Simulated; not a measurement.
C3H7NSi: results and run times by method

C3H7NSi (SMILES C=C[SiH2]C=N) has 12 atoms, and is taken here as neutral and with spin multiplicity 1. A run at the CCSD(T)/def2-TZVPP level (264 basis functions) needed 2.3 min, on 4 threads of an Arm Neoverse V1.

Neighbour distances include: Si–C 1.85 to 1.89 Å, C–N 1.27 Å, C–C 1.33 Å, Si–H 1.49 Å. Single points, computed with an electronic-structure code. Each run used 4 threads of an Arm Neoverse V1.

Method     Basis                       Energy (hartree)  Correlation energy (hartree)  HOMO–LUMO gap (eV)  Dipole (D)  Wall time  Notes
PBE-D4     def2-TZVPP (264 functions)  −462.42603        –                             3.92                0.93        2.5 s      also forces
r²SCAN-D4  def2-TZVPP (264 functions)  −462.66582        –                             4.40                0.96        4.3 s      also forces
PBE0-D4    def2-TZVPP (264 functions)  −462.46869        –                             6.47                –           2.8 s
ωB97M-V    def2-TZVPP (264 functions)  −462.69571        –                             11.02               1.02        11 s       also forces
ωB97X-V    def2-TZVPP (264 functions)  −462.69842        –                             11.24               –           7.5 s
B2PLYP     def2-TZVPP (264 functions)  −462.52534        –                             –                   –           5.5 s      9 frozen orbitals
MP2        def2-QZVPP (508 functions)  −461.96807        −0.85857                      –                   –           26 s       9 frozen orbitals
CCSD(T)    def2-TZVPP (264 functions)  −461.98450        −0.89182                      –                   –           2.3 min    9 frozen orbitals

With matching settings and hardware, r²SCAN-D4/def2-TZVPP took about 1.8 times as long as PBE-D4/def2-TZVPP, and ωB97M-V/def2-TZVPP about 4.5 times. No ratio to PBE-D4/def2-TZVPP is drawn for the other higher levels, since the runs differ in settings.

The CCSD(T)/def2-TZVPP run was launched with:
    dft run in.yaml --threads 4 --pin off --events-out ev --progress --plain --max-ram 10444MiB

Times are wall-clock times, each measured once on a shared host, where other jobs can slow it. The program was a development build of December 2026, and later builds may differ in speed. Unless noted, its times include a search for a lower state from other starts. The results hold for the settings shown, and need not be converged.
